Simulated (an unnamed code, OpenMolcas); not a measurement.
The cost of calculations on CH4ClFOSi

CH4ClFOSi has 9 atoms, and is taken here with a charge of +1 and with spin multiplicity 2. A run at the CCSD(T)/def2-SVP level (98 basis functions) took 4.0 min in the unnamed code, on 1 thread of an Arm Neoverse V2.

Neighbour distances include: Si–Cl 2.05 Å, Si–F 1.59 Å, Si–O 1.62 Å, Si–C 1.83 Å. Single points, run with the unnamed code. Settings: def2-SVP (98 functions); unrestricted. Hardware for each run: 1 thread of an Arm Neoverse V2.

Method   Energy (hartree)  Correlation energy (hartree)  Wall time  Notes
PBE      −964.07567        –                             23 s
revPBE   −964.42411        –                             23 s
r²SCAN   −964.48212        –                             71 s
HF       −962.29868        –                             23 s
B3LYP    −964.66230        –                             47 s
PBE0     −964.13272        –                             25 s
ωB97X    −964.55885        –                             3.2 min
B2PLYP   −964.16494        –                             57 s       13 frozen orbitals
MP2      −963.01604        −0.71736                      29 s       13 frozen orbitals
RPA@PBE  −963.41178        −1.19664                      50 s       13 frozen orbitals
CCSD(T)  −963.07892        −0.78024                      4.0 min    13 frozen orbitals

No ratio to PBE is drawn for the higher levels, because of different settings or searches for a lower state. MP2 gives 92 % of the correlation energy of CCSD(T). The T1 diagnostic reaches 0.052, so coupled cluster is less dependable here than usual.

The geometry is the same as above. Single points, run with OpenMolcas 26.06. Settings: def2-SVP (98 functions); unrestricted. Each one ran with 1 thread of an AMD EPYC 7R43 (Zen 3).

Method  Energy (hartree)
PBE     −964.07567
r²SCAN  −964.48214
HF      −962.29868
PBE0    −964.13272

The CCSD(T) run was launched with:
    dft run run.yaml --threads 1 --pin off --max-ram 3480MiB --events-out events.jsonl --progress --plain --runs-dir runs

Each time is the wall time of a single run on a host shared with other jobs, which makes it rough. The times of the unnamed code are those of a development build of December 2026. Unless noted, its times include a search for a lower state from other starts. Results belong to these settings; their convergence is not shown here.
